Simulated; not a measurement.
# Timings for CH6FGaSi: BLYP, CCSD(T) and more

CH6FGaSi (SMILES C[SiH2][GaH][F]) has 10 atoms, and is taken here as neutral and with spin multiplicity 1. A run at the CCSD(T)/def2-TZVPP level (236 basis functions) finished in 2.7 min, on 4 threads of an Arm Neoverse V1. Every run below took under five minutes.

Neighbour distances include: Ga–Si 2.41 Å, Ga–F 1.77 Å, Si–C 1.88 Å, Ga–H 1.57 Å. Single points, computed with an electronic-structure code. Each run used 4 threads of an Arm Neoverse V1.

| Method | Basis | Energy (hartree) | Correlation energy (hartree) | HOMO–LUMO gap (eV) | Dipole (D) | Wall time | Notes |
| --- | --- | --- | --- | --- | --- | --- | --- |
| BLYP-D4 | def2-TZVPP (236 functions) | −2356.06685 | – | 3.93 | – | 2.2 s |  |
| revPBE-D4 | def2-TZVPP (236 functions) | −2355.79319 | – | 4.05 | – | 2.1 s |  |
| B97M-V | def2-TZVPP (236 functions) | −2355.54637 | – | 4.36 | – | 11 s |  |
| r²SCAN-D4 | def2-TZVPP (236 functions) | −2355.91934 | – | 4.45 | 3.28 | 5.5 s | also forces |
| HSE06-D4 | def2-TZVPP (236 functions) | −2355.48963 | – | 5.14 | – | 3.7 s |  |
| PBE0-D4 | def2-TZVPP (236 functions) | −2355.50421 | – | 5.90 | – | 3.2 s |  |
| ωB97X-V | def2-TZVPP (236 functions) | −2355.75476 | – | 10.08 | – | 9.0 s |  |
| PBE-QIDH | def2-TZVPP (236 functions) | −2355.05948 | – | – | – | 6.0 s | 16 frozen orbitals |
| MP2 | def2-QZVPP (453 functions) | −2354.23301 | −1.07558 | – | – | 23 s | 16 frozen orbitals |
| RPA@PBE | def2-TZVPP (236 functions) | −2354.31979 | −1.29081 | – | – | 5.5 s | 16 frozen orbitals |
| CCSD(T) | def2-TZVPP (236 functions) | −2353.94684 | −0.84576 | – | – | 2.7 min | 16 frozen orbitals |

At the same numerical settings on the same kind of machine, PBE-QIDH/def2-TZVPP took about 2.7 times as long as BLYP-D4/def2-TZVPP, RPA@PBE/def2-TZVPP about 2.5 times and CCSD(T)/def2-TZVPP about 73 times. No ratio to BLYP-D4/def2-TZVPP is drawn for r²SCAN-D4/def2-TZVPP or MP2/def2-QZVPP, since the runs differ in settings.

The CCSD(T)/def2-TZVPP run was launched with `dft run in.yaml --threads 4 --pin off --events-out ev --progress --plain --max-ram 10444MiB`.

Times are wall-clock times, each measured once on a host shared with other jobs, which makes it rough. The program was a development build of December 2026, and later builds may differ in speed. Unless noted, its times include a search for a lower state from other starts. The results hold for the settings shown, and need not be converged.
